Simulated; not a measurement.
# NbC at 2 levels of theory: results, times and hardware

The system is a crystal of composition NbC. A relaxation of the atoms and part of the cell at the r²SCAN level (2 atoms, 11×11×15 k mesh) took 40 s, on 2 threads of an Arm Neoverse V2.

Starting cell: 2 atoms, space group I4/mmm, edges of 3.200, 3.200 and 3.166 Å, angles of 59.6°, 59.6° and 90°, 11.34 Å³ per atom. Relaxation of the atoms and part of the cell, run with an electronic-structure code. Settings: plane waves to 500 eV with PAW; an 11×11×15 k mesh; no spin polarisation. r²SCAN took 40 s on 2 threads of an Arm Neoverse V2. Result: relaxed volume 11.44 Å³/atom, no gap.

Starting cell: 2 atoms, space group I4/mmm, edges of 2.973, 2.973 and 3.177 Å, angles of 62.1°, 62.1° and 90°, 10.52 Å³ per atom. Relaxation of the atoms and part of the cell, run with an electronic-structure code. Settings: plane waves to 420 eV with PAW; a 12×12×14 k mesh; no spin polarisation. PBEsol took 9.0 s on 4 threads of an Intel Xeon 6975P-C (Granite Rapids). Result: relaxed volume 10.04 Å³/atom, no gap.

The r²SCAN run was launched with `dft run input.yaml --threads 2 --pin off --max-ram 5120MiB --backend cpu --events-out ev --progress --plain --runs-dir out`.

Each time is the wall time of a single run on a shared host, where other jobs can slow it. The times of the program are those of a development build of December 2026. Results belong to these settings; their convergence is not shown here.
